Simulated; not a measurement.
# How long does HSE06 take for RbPbF3?

The system is a crystal of composition RbPbF3. A run at the HSE06 level (5 atoms, 4×4×4 k mesh) finished in 12 min, on 1 thread of an Intel Xeon at 2.7 GHz.

Cell: 5 atoms, space group P-4m2, edges of 4.836, 4.836 and 4.884 Å, angles of 90°, 22.85 Å³ per atom. Single points with forces, stress, bands on a path, DOS and populations, computed with an electronic-structure code. Settings: plane waves to 420 eV with PAW; no spin polarisation. Each one ran with 1 thread of an Intel Xeon at 2.7 GHz.

| Method | k mesh | Gap (eV) | Pressure (GPa) | Largest force (eV/Å) | Wall time | Notes |
| --- | --- | --- | --- | --- | --- | --- |
| PBE | 6×6×6 | 3.16 | 0.0 | 0.001 | 1.7 min | also Bader charges |
| HSE06 | 4×4×4 | 4.21 | −1.0 | 0.014 | 12 min | also fields on a grid |

No cost ratio is given, since the runs differ in settings.

The HSE06 run was launched with `dft run input.yaml --threads 1 --pin off --max-ram 2560MiB --backend cpu --events-out ev --progress --plain --runs-dir out`.

Times are wall-clock times, each measured once on a shared host, where other jobs can slow it. The program was a development build of December 2026, and later builds may differ in speed. Gaps are read on the k mesh, which can miss the band edges. Results belong to these settings; their convergence is not shown here.
